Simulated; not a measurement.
# LiCuSi2H4 at 2 levels of theory: results, times and hardware

LiCuSi2H4 has 8 atoms, and is taken here as neutral and with spin multiplicity 1. A run at the r²SCAN-D4/def2-SVP level (96 basis functions) took 3.3 s, on 2 threads of an Arm Neoverse V2. Every run below took under ten seconds.

Neighbour distances include: Cu–Si 2.24 Å, Li–Cu 2.43 Å, Li–Si 2.48 to 2.56 Å, Cu–H 1.56 Å. Single points, run with an electronic-structure code. Hardware for each run: 2 threads of an Arm Neoverse V2.
- r²SCAN-D4 (def2-SVP, 96 functions; no search from other starts): 3.3 s; energy −2228.77668 hartree
- HF (STO-3G, 45 functions): 1.6 s; energy −2201.03661 hartree

No cost ratio is given, since the runs differ in settings.

The r²SCAN-D4/def2-SVP run was launched with `dft run input.yaml --threads 2 --pin off --max-ram 4350MiB --events-out events.jsonl --progress --plain --runs-dir runs`.

Times are wall-clock times, each measured once on a shared host, where other jobs can slow it. The times of the program are those of a development build of December 2026. Unless noted, its times include a search for a lower state from other starts. The results hold for the settings shown, and need not be converged.
